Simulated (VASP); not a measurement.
# GaAs at 2 levels of theory: results, times and hardware

The system is a periodic cell of composition GaAs. A run at the r²SCAN level (2 atoms, 6×6×6 k mesh) finished in 3.2 min in VASP, with 1 MPI rank on an AMD EPYC (Zen 5). Every run below took under five minutes.

Cell: 2 atoms, edges of 3.997 Å, angles of 60°, 22.58 Å³ per atom. Single points with forces and stress, computed with VASP 6.6.1. Settings: a 6×6×6 k mesh; no spin polarisation.

| Method | Basis | Gap (eV) | Pressure (GPa) | Largest force (eV/Å) | Wall time | Hardware |
| --- | --- | --- | --- | --- | --- | --- |
| PBE | PAW (As, Ga_d), 500 eV | 0.50 | 3.5 | 0.075 | 42 s | 1 MPI rank, Intel Xeon |
| r²SCAN | PAW (As, Ga_d), 550 eV | 0.98 | 0.6 | 0.077 | 3.2 min | 1 MPI rank, AMD EPYC (Zen 5) |

No cost ratio is given, since the runs differ in hardware and settings. The time of r²SCAN includes a first step with PBE, which took 43 s.

Each step of the r²SCAN run was launched with `mpirun -np 1 vasp_std > vasp.out`.

Times are wall-clock times, each measured once on a host shared with other jobs, which makes it rough. Gaps are read on the k mesh, which can miss the band edges. Results belong to these settings; their convergence is not shown here.
